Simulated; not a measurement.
# Timings for CHGeP: PBE, CCSDT(Q) and more

CHGeP has 4 atoms, and is taken here as neutral and with spin multiplicity 1. A run at the CCSDT(Q)/cc-pVTZ level (121 basis functions) took 11 s, on one NVIDIA H100 GPU and 2 threads of an AMD EPYC 7R13 (Zen 3).

Neighbour distances include: Ge–P 2.39 Å, Ge–C 1.94 Å, C–P 1.67 Å, Ge–H 1.80 Å. Single points, run with an electronic-structure code.

| Method | Basis | Energy (hartree) | Correlation energy (hartree) | HOMO–LUMO gap (eV) | Wall time | Hardware | Notes |
| --- | --- | --- | --- | --- | --- | --- | --- |
| BLYP | cc-pVDZ (64 functions) | −2456.96629 | – | – | 1.4 s | 1 thread, Arm Neoverse V2 |  |
| PBE | cc-pVDZ (64 functions) | −2456.40260 | – | 2.05 | 1.4 s | 1 thread, Arm Neoverse V2 |  |
| r²SCAN | cc-pVDZ (64 functions) | −2456.85523 | – | – | 2.9 s | 1 thread, Arm Neoverse V2 |  |
| HF | cc-pVDZ (64 functions) | −2454.39336 | – | 9.74 | 1.8 s | 1 thread, Arm Neoverse V2 |  |
| B3LYP | cc-pVDZ (64 functions) | −2456.97768 | – | – | 1.7 s | 1 thread, Arm Neoverse V2 |  |
| PBE0 | cc-pVDZ (64 functions) | −2456.47724 | – | 4.02 | 1.7 s | 1 thread, Arm Neoverse V2 |  |
| ωB97M-V | cc-pVDZ (64 functions) | −2456.77062 | – | 8.05 | 7.5 s | 1 thread, Arm Neoverse V2 |  |
| B2PLYP | cc-pVDZ (64 functions) | −2456.32741 | – | – | 2.5 s | 1 thread, Arm Neoverse V2 | 20 frozen orbitals |
| MP2 | 6-31G (53 functions) | −2454.39302 | −0.42862 | – | 1.1 s | 1 thread, Arm Neoverse V2 | no frozen orbitals |
| RPA@PBE | cc-pVDZ (64 functions) | −2454.89747 | −0.54114 | – | 2.3 s | 1 thread, Arm Neoverse V2 | 20 frozen orbitals |
| MRCISD+Q(8,8) | cc-pVDZ (64 functions) | −2454.76042 | – | – | 19 s | 1 thread, Arm Neoverse V2 | frozen core |
| CCSD(T) | cc-pVDZ (64 functions) | −2454.76435 | −0.37099 | – | 1.3 s | 1 thread, Arm Neoverse V2 | 20 frozen orbitals |
| CCSD(T) | def2-TZVPP (135 functions) | −2454.89433 | −0.44472 | – | 9.0 s | 1 thread, Arm Neoverse V2 | 20 frozen orbitals |
| BCCD(T) | cc-pVDZ (64 functions) | −2454.76467 | −0.37131 | – | 1.5 s | 1 thread, Arm Neoverse V2 | 20 frozen orbitals |
| CCSDT(Q) | cc-pVDZ (64 functions) | −2454.76708 | −0.37372 | – | 16 s | 1 thread, Arm Neoverse V2 | 20 frozen orbitals |
| CCSDT(Q) | cc-pVTZ (121 functions) | −2454.93839 | −0.44750 | – | 11 s | 1 × NVIDIA H100 + 2 threads, AMD EPYC 7R13 (Zen 3) | 20 frozen orbitals |

At the same numerical settings on the same kind of machine, MRCISD+Q(8,8)/cc-pVDZ took about 13 times as long as PBE/cc-pVDZ, CCSD(T)/cc-pVDZ about as long and CCSDT(Q)/cc-pVDZ about 11 times. No ratio to PBE/cc-pVDZ is drawn for MP2/6-31G, CCSD(T)/def2-TZVPP or CCSDT(Q)/cc-pVTZ, since the runs differ in hardware or settings. CCSDT(Q)/cc-pVDZ lies 2.73 millihartree below CCSD(T)/cc-pVDZ.

The CCSDT(Q)/cc-pVTZ run was launched with `dft run in.yaml --threads 2 --pin off --events-out ev --progress --plain --max-ram 15360MiB --backend cuda --devices 0, --max-vram 18GiB`.

Each time is the wall time of a single run on a host shared with other jobs, which makes it rough. Other jobs may have used the GPU too. The times of the program are those of a development build of December 2026. Unless noted, its times include a search for a lower state from other starts. Results belong to these settings; their convergence is not shown here.
